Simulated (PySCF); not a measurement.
# How long does B3LYP take for CHNOZn?

CHNOZn has 5 atoms, and is taken here with a charge of +2 and with spin multiplicity 1. A run at the B3LYP-D3(BJ)/def2-TZVP level (147 basis functions) took 2.8 s in PySCF, on 1 thread of an Intel Xeon 6975P-C (Granite Rapids).

Neighbour distances: Zn–N 1.91 Å, C–O 1.13 Å, C–N 1.28 Å, N–H 1.04 Å. Single points, computed with PySCF 2.14.0 (with in-house routines). Settings: def2-TZVP (147 functions); density fitting. Each run used 1 thread of an Intel Xeon 6975P-C (Granite Rapids).
- BLYP-D3(BJ): 5.9 s; energy −1947.39449 hartree, HOMO–LUMO gap 1.62 eV
- PBE-D3(BJ): 5.9 s; energy −1946.87905 hartree, HOMO–LUMO gap 1.84 eV
- M06-L: 7.4 s; energy −1947.26239 hartree, HOMO–LUMO gap 2.89 eV
- B3LYP-D3(BJ): 2.8 s; energy −1947.37897 hartree, HOMO–LUMO gap 3.56 eV
- HSE06: 6.7 s; energy −1946.91071 hartree, HOMO–LUMO gap 3.50 eV
- PBE0-D3(BJ): 2.4 s; energy −1946.89886 hartree, HOMO–LUMO gap 4.31 eV

With matching settings and hardware, HSE06 took about 1.1 times as long as PBE-D3(BJ). No ratio to PBE-D3(BJ) is drawn for M06-L, B3LYP-D3(BJ) or PBE0-D3(BJ), because of different settings or a very short run.

Times are wall-clock times, each measured once on a shared host, where other jobs can slow it. Results belong to these settings; their convergence is not shown here.
